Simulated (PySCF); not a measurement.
# What CAM-B3LYP and PBE0 cost for C6H10BrF3O

C6H10BrF3O (SMILES COC(C)(C)C(Br)C(F)(F)F) has 21 atoms, and is taken here as neutral and with spin multiplicity 1. An NMR calculation at the PBE0/pcSseg-1 level (261 basis functions) finished in 30 s in PySCF, on 2 threads of an AMD EPYC 9R45 (Zen 5). Every run below took under a minute.

Neighbour distances include: C–Br 1.94 Å, C–F 1.33 Å, C–O 1.40 to 1.42 Å, C–C 1.53 to 1.55 Å. NMR calculations, computed with PySCF 2.14.0 (with in-house routines). Settings: pcSseg-1 (261 functions); density fitting. Hardware for each run: 2 threads of an AMD EPYC 9R45 (Zen 5).

| Method | Mean C shielding (ppm) | Mean H shielding (ppm) | HOMO–LUMO gap (eV) | Wall time | Notes |
| --- | --- | --- | --- | --- | --- |
| CAM-B3LYP | 120.6 | 29.23 | 10.01 | 31 s |  |
| PBE0 | 123.3 | 29.17 | 7.35 | 30 s | also field gradients and fields on a grid |

No ratio is drawn from the two times, since the runs differ in settings.

Each time is the wall time of a single run on a shared host, where other jobs can slow it. Results belong to these settings; their convergence is not shown here.
